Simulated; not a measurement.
# ScW: results and run times by method

The system is a crystal of composition ScW. A run at the r²SCAN level (8 atoms, 10×10×2 k mesh) needed 3.5 min, on 1 thread of an Intel Xeon at 2.7 GHz.

Cell: 8 atoms, space group P4/nmm, edges of 3.208, 3.208 and 15.550 Å, angles of 90°, 20.01 Å³ per atom. Single points with forces, stress and populations, computed with an electronic-structure code. Settings: a 10×10×2 k mesh; spin-polarised. Each one ran with 1 thread of an Intel Xeon at 2.7 GHz.

| Method | Basis | Gap (eV) | Pressure (GPa) | Largest force (eV/Å) | Net moment (μB) | Wall time | Notes |
| --- | --- | --- | --- | --- | --- | --- | --- |
| PBE | PAW, 420 eV | none | 0.0 | 0.002 | 0.70 | 4.4 min | started from an earlier run; also bands on a path, DOS, Bader charges and fields on a grid |
| r²SCAN | PAW, 500 eV | none | −1.1 | 0.205 | 1.54 | 3.5 min |  |

No cost ratio is given, since the runs differ in settings.

The r²SCAN run was launched with `dft run input.yaml --threads 1 --pin off --max-ram 2560MiB --backend cpu --events-out ev --progress --plain --runs-dir out`.

Times are wall-clock times, each measured once on a host shared with other jobs, which makes it rough. The program was a development build of December 2026, and later builds may differ in speed. With spin, its times can include a search for a lower state. Some runs may not have reached the lowest state. Results belong to these settings; their convergence is not shown here.
